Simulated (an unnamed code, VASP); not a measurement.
# MgSn2N2: results and run times by method

The system is a crystal of composition MgSn2N2. A run at the HSE06 level (5 atoms, 8×8×2 k mesh) needed 22 min in VASP, with 4 MPI ranks on an Intel Xeon Platinum 8488C (Sapphire Rapids).

Cell: 5 atoms, space group P-3m1, edges of 3.254, 3.254 and 9.059 Å, angles of 90°, 90° and 120°, 16.62 Å³ per atom. Single points with forces and stress, run with VASP 6.6.1. Settings: plane waves to 520 eV with PAW (Mg, N, Sn_d); no spin polarisation.
- PBE (8×8×2 mesh; also fields on a grid): 21 s with 4 MPI ranks on an Intel Xeon Platinum 8488C (Sapphire Rapids); gap 0.88 eV, pressure 0.0 GPa, largest force 0.001 eV/Å
- r²SCAN (8×8×4 mesh): 3.2 min with 2 MPI ranks on an Intel Xeon Platinum 8488C (Sapphire Rapids); gap 1.13 eV, pressure −2.9 GPa, largest force 0.403 eV/Å
- HSE06 (8×8×2 mesh; PRECFOCK = Fast): 22 min with 4 MPI ranks on an Intel Xeon Platinum 8488C (Sapphire Rapids); gap 1.48 eV, pressure −3.9 GPa, largest force 0.588 eV/Å

No ratio to PBE is drawn for r²SCAN or HSE06, since the runs differ in hardware or settings. The gap is 0.60 eV wider with HSE06 than with PBE. The time of HSE06 includes a first step with PBE, which took 17 s.

Another cell: 5 atoms, space group P-3m1, edges of 3.257, 3.257 and 9.120 Å, angles of 90°, 90° and 120°, 16.76 Å³ per atom. Single points, computed with the unnamed code. Settings: no spin polarisation. Hardware for each run: 1 thread of an Intel Xeon 6975P-C (Granite Rapids).
- PBE (plane waves to 420 eV with PAW; 12×12×4 mesh; started from an earlier run; also analysis of states): gap 0.89 eV
- r²SCAN (plane waves to 500 eV with PAW; 12×12×4 mesh; also forces and stress): gap 1.16 eV, pressure −3.0 GPa, largest force 0.425 eV/Å
- HSE06 (plane waves to 420 eV with PAW; 6×6×4 mesh; also forces, stress, bands on a path, DOS, populations and fields on a grid): gap 1.55 eV, pressure −3.9 GPa, largest force 0.603 eV/Å

No ratio to PBE is drawn for r²SCAN or HSE06, since the runs differ in settings.

Each step of the HSE06 (VASP) run was launched with `mpirun -np 4 vasp_std > vasp.out`.

Each time is the wall time of a single run on a shared host, where other jobs can slow it. The unnamed code was a development build of December 2026. Gaps are read on the k mesh, which can miss the band edges. Results belong to these settings; their convergence is not shown here.
